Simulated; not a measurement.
# Timings for C5H7BS: r²SCAN, CCSD(T) and more

C5H7BS (SMILES BC1=CC=C(S)C1) has 14 atoms, and is taken here as neutral and with spin multiplicity 1. A run at the CCSD(T)/def2-SVP level (137 basis functions) needed 23 s, on 2 threads of an Intel Xeon Platinum 8375C (Ice Lake).

Neighbour distances include: C–S 1.75 Å, C–C 1.38 to 1.52 Å, B–C 1.52 Å, S–H 1.36 Å. Single points, computed with an electronic-structure code. Each one ran with 2 threads of an Intel Xeon Platinum 8375C (Ice Lake).
- MP2 (def2-TZVPP, 326 functions; 11 frozen orbitals): 16 s; energy −616.74607 hartree, correlation energy −1.07554 hartree
- CCSD(T) (def2-SVP, 137 functions; 11 frozen orbitals): 23 s; energy −616.27130 hartree, correlation energy −0.97541 hartree

No ratio is drawn from the two times, since the runs differ in settings.

Another geometry was used too. Neighbour distances include: C–S 1.74 Å, C–C 1.35 to 1.51 Å, B–C 1.52 Å, S–H 1.33 Å. Single point, run with an electronic-structure code. Settings: def2-SVP (137 functions); no search from other starts. r²SCAN-D4 took 2.5 s on 2 threads of an Intel Xeon Platinum 8375C (Ice Lake). Result: energy −617.29428 hartree, HOMO–LUMO gap 2.89 eV.

The CCSD(T)/def2-SVP run was launched with `dft run input.yaml --threads 2 --pin off --max-ram 5220MiB --events-out events.jsonl --progress --plain --runs-dir runs`.

Times are wall-clock times, each measured once on a shared host, where other jobs can slow it. The program was a development build of December 2026, and later builds may differ in speed. Unless noted, its times include a search for a lower state from other starts. Results belong to these settings; their convergence is not shown here.
